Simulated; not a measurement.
# What LDA and CCSD(T) cost for C2H6B2O

C2H6B2O has 11 atoms, and is taken here as neutral and with spin multiplicity 1. A run at the CCSD(T)/def2-TZVPP level (239 basis functions) finished in 4.6 min, on 2 threads of an Intel Xeon at 2.8 GHz.

Neighbour distances include: B–O 1.39 Å, C–C 1.51 Å, B–C 1.57 Å, B–B 1.86 Å. Single points, computed with an electronic-structure code. Each run used 2 threads of an Intel Xeon at 2.8 GHz.

| Method | Basis | Energy (hartree) | Correlation energy (hartree) | HOMO–LUMO gap (eV) | Dipole (D) | Wall time | Notes |
| --- | --- | --- | --- | --- | --- | --- | --- |
| LDA | def2-TZVPP (239 functions) | −203.01679 | – | 4.63 | – | 1.6 s |  |
| BLYP-D4 | def2-TZVPP (239 functions) | −204.80339 | – | 4.81 | – | 2.7 s |  |
| B97M-V | def2-TZVPP (239 functions) | −204.87904 | – | 5.41 | – | 10 s |  |
| r²SCAN-D4 | def2-TZVPP (239 functions) | −204.75362 | – | 5.36 | 1.34 | 5.5 s | also forces |
| BHLYP-D4 | def2-TZVPP (239 functions) | −204.77255 | – | 9.29 | – | 3.4 s |  |
| HSE06-D4 | def2-TZVPP (239 functions) | −204.61711 | – | 6.28 | – | 3.7 s |  |
| PBE0-D4 | def2-TZVPP (239 functions) | −204.62957 | – | 7.07 | – | 6.5 s |  |
| PBE-QIDH | def2-TZVPP (239 functions) | −204.59427 | – | – | – | 6.5 s | 5 frozen orbitals |
| MP2 | def2-QZVPP (465 functions) | −204.42310 | −0.82036 | – | – | 32 s | 5 frozen orbitals |
| RPA@PBE | def2-TZVPP (239 functions) | −204.81585 | −1.27191 | – | – | 6.0 s | 5 frozen orbitals |
| CCSD(T) | def2-TZVPP (239 functions) | −204.43018 | −0.83710 | – | – | 4.6 min | 5 frozen orbitals |

On like hardware and at like settings, PBE-QIDH/def2-TZVPP took about 4.1 times as long as LDA/def2-TZVPP, RPA@PBE/def2-TZVPP about 3.8 times and CCSD(T)/def2-TZVPP about 170 times. No ratio to LDA/def2-TZVPP is drawn for r²SCAN-D4/def2-TZVPP or MP2/def2-QZVPP, since the runs differ in settings.

The CCSD(T)/def2-TZVPP run was launched with `dft run in.yaml --threads 2 --pin off --events-out ev --progress --plain --max-ram 4352MiB`.

Times are wall-clock times, each measured once on a host shared with other jobs, which makes it rough. The times of the program are those of a development build of December 2026. Unless noted, its times include a search for a lower state from other starts. Results belong to these settings; their convergence is not shown here.
